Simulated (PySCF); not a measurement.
# What PBE and ωB97X cost for C4H8Pt

C4H8Pt has 13 atoms, and is taken here as neutral and with spin multiplicity 1. A run at the ωB97X level (128 basis functions) needed 16 s in PySCF, on 2 threads of an Intel Xeon Platinum 8375C (Ice Lake), building on an earlier run. Every run below took under a minute.

Neighbour distances: Pt–C 2.15 Å, C–C 1.41 Å, C–H 1.10 Å. Single points with forces, computed with PySCF 2.14.0. Settings: Pt def2-SVP with ECP60, C def2-SVP, H def2-SVP (128 functions); density fitting; started from an earlier run. Each run used 2 threads of an Intel Xeon Platinum 8375C (Ice Lake).

| Method | Energy (hartree) | HOMO–LUMO gap (eV) | Wall time |
| --- | --- | --- | --- |
| PBE | −276.30118 | 3.55 | 13 s |
| revPBE | −276.51740 | 3.58 | 15 s |
| r²SCAN | −276.42514 | 3.95 | 23 s |
| ωB97X | −276.43416 | 9.86 | 16 s |

No ratio to PBE is drawn for r²SCAN or ωB97X, because of a start from an earlier run.

The ωB97X run was launched with `OMP_NUM_THREADS=2 python run.py`.

Each time is the wall time of a single run on a host shared with other jobs, which makes it rough. The results hold for the settings shown, and need not be converged.
